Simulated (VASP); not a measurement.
How long does r²SCAN take for NdBi?

The system is a crystal of composition NdBi. A run at the r²SCAN level (2 atoms, 9×9×9 k mesh) finished in 15 min in VASP, with 1 MPI rank on an Intel Xeon Platinum 8488C (Sapphire Rapids).

Cell: 2 atoms, space group Fm-3m, edges of 4.542 Å, angles of 60°, 33.14 Å³ per atom. Single points with populations and field gradients, run with VASP 6.6.1. Settings: a 9×9×9 k mesh; spin-polarised. Each one ran with 1 MPI rank on an Intel Xeon Platinum 8488C (Sapphire Rapids).

Method  Basis                   Gap (eV)  Pressure (GPa)  Net moment (μB)  Wall time
LDA     PAW (Bi_d, Nd), 520 eV  none      −1.3            3.14             3.6 min
PBEsol  PAW (Bi_d, Nd), 520 eV  none      0.4             3.13             2.9 min
r²SCAN  PAW (Bi_d, Nd), 800 eV  none      2.9             3.04             15 min

No ratio to LDA is drawn for r²SCAN, since the runs differ in settings. The time of r²SCAN includes a first step with PBE, which took 4.4 min. A busy host probably lengthened the runs of PBEsol and r²SCAN.

Each step of the r²SCAN run was launched with:
    mpirun -np 1 vasp_std > vasp.out

Times are wall-clock times, each measured once on a host shared with other jobs, which makes it rough. Some runs may not have reached the lowest state. The results hold for the settings shown, and need not be converged.
